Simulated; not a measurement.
# C2H7GaO: results and run times by method

C2H7GaO has 11 atoms, and is taken here as neutral and with spin multiplicity 1. A run at the CCSD(T)/def2-TZVPP level (239 basis functions) needed 96 s, on 4 threads of an Intel Xeon Platinum 8488C (Sapphire Rapids). Every run below took under five minutes.

Neighbour distances include: Ga–O 2.21 Å, Ga–C 2.01 Å, C–O 1.46 Å, C–C 1.51 Å. Single points, run with an electronic-structure code. Hardware for each run: 4 threads of an Intel Xeon Platinum 8488C (Sapphire Rapids).

| Method | Basis | Energy (hartree) | Correlation energy (hartree) | HOMO–LUMO gap (eV) | Dipole (D) | Wall time | Notes |
| --- | --- | --- | --- | --- | --- | --- | --- |
| LDA | def2-TZVPP (239 functions) | −2076.20932 | – | 4.82 | – | 0.80 s |  |
| BLYP-D4 | def2-TZVPP (239 functions) | −2080.56405 | – | 4.83 | – | 1.2 s |  |
| B97M-V | def2-TZVPP (239 functions) | −2080.15772 | – | 5.38 | – | 4.5 s |  |
| r²SCAN-D4 | def2-TZVPP (239 functions) | −2080.44810 | – | 5.58 | 2.94 | 2.6 s | also forces |
| HSE06-D4 | def2-TZVPP (239 functions) | −2080.10737 | – | 6.16 | – | 2.1 s |  |
| PBE0-D4 | def2-TZVPP (239 functions) | −2080.11719 | – | 6.93 | – | 1.9 s |  |
| ωB97X-V | def2-TZVPP (239 functions) | −2080.32202 | – | 11.17 | – | 4.7 s |  |
| PBE-QIDH | def2-TZVPP (239 functions) | −2079.75560 | – | – | – | 4.0 s | 12 frozen orbitals |
| MP2 | def2-QZVPP (470 functions) | −2079.13069 | −1.12045 | – | – | 22 s | 12 frozen orbitals |
| RPA@PBE | def2-TZVPP (239 functions) | −2079.24489 | −1.34465 | – | – | 3.3 s | 12 frozen orbitals |
| CCSD(T) | def2-TZVPP (239 functions) | −2078.85561 | −0.89285 | – | – | 96 s | 12 frozen orbitals |

On like hardware and at like settings, PBE-QIDH/def2-TZVPP took about 3.3 times as long as BLYP-D4/def2-TZVPP, RPA@PBE/def2-TZVPP about 2.8 times and CCSD(T)/def2-TZVPP about 80 times. No ratio to BLYP-D4/def2-TZVPP is drawn for r²SCAN-D4/def2-TZVPP or MP2/def2-QZVPP, since the runs differ in settings.

The CCSD(T)/def2-TZVPP run was launched with `dft run in.yaml --threads 4 --pin off --events-out ev --progress --plain --max-ram 10444MiB`.

Times are wall-clock times, each measured once on a shared host, where other jobs can slow it. The times of the program are those of a development build of December 2026. Unless noted, its times include a search for a lower state from other starts. The results hold for the settings shown, and need not be converged.
